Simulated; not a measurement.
# C6H10Si at 3 levels of theory: results, times and hardware

C6H10Si (SMILES C#CC[SiH](C)C=C) has 17 atoms, and is taken here as neutral and with spin multiplicity 1. A run at the CCSD(T)/def2-SVP level (152 basis functions) took 99 s, on 2 threads of an Intel Xeon at 2.5 GHz (Skylake/Cascade Lake). Every run below took under five minutes.

Neighbour distances: Si–C 1.87 to 1.91 Å, C–C 1.21 to 1.45 Å, Si–H 1.50 Å, C–H 1.07 to 1.10 Å. Single points, computed with an electronic-structure code. Each one ran with 2 threads of an Intel Xeon at 2.5 GHz (Skylake/Cascade Lake).

| Method | Basis | Energy (hartree) | Correlation energy (hartree) | Wall time | Notes |
| --- | --- | --- | --- | --- | --- |
| MP2 | def2-TZVPP (368 functions) | −523.09371 | −1.09742 | 65 s | 11 frozen orbitals |
| CCSD(T) | def2-SVP (152 functions) | −522.64463 | −1.01018 | 99 s | 11 frozen orbitals |

No cost ratio is given, since the runs differ in settings.

Another geometry was used too. Neighbour distances: Si–C 1.89 to 1.92 Å, C–C 1.20 to 1.44 Å, Si–H 1.47 Å, C–H 1.05 to 1.09 Å. Single point, run with an electronic-structure code. Settings: def2-SVP (152 functions); no search from other starts. r²SCAN-D4 took 6.6 s on 2 threads of an Intel Xeon at 2.5 GHz (Skylake/Cascade Lake). Result: energy −523.63168 hartree, HOMO–LUMO gap 5.21 eV.

The CCSD(T)/def2-SVP run was launched with `dft run input.yaml --threads 2 --pin off --max-ram 5220MiB --events-out events.jsonl --progress --plain --runs-dir runs`.

Each time is the wall time of a single run on a host shared with other jobs, which makes it rough. The program was a development build of December 2026, and later builds may differ in speed. Unless noted, its times include a search for a lower state from other starts. The results hold for the settings shown, and need not be converged.
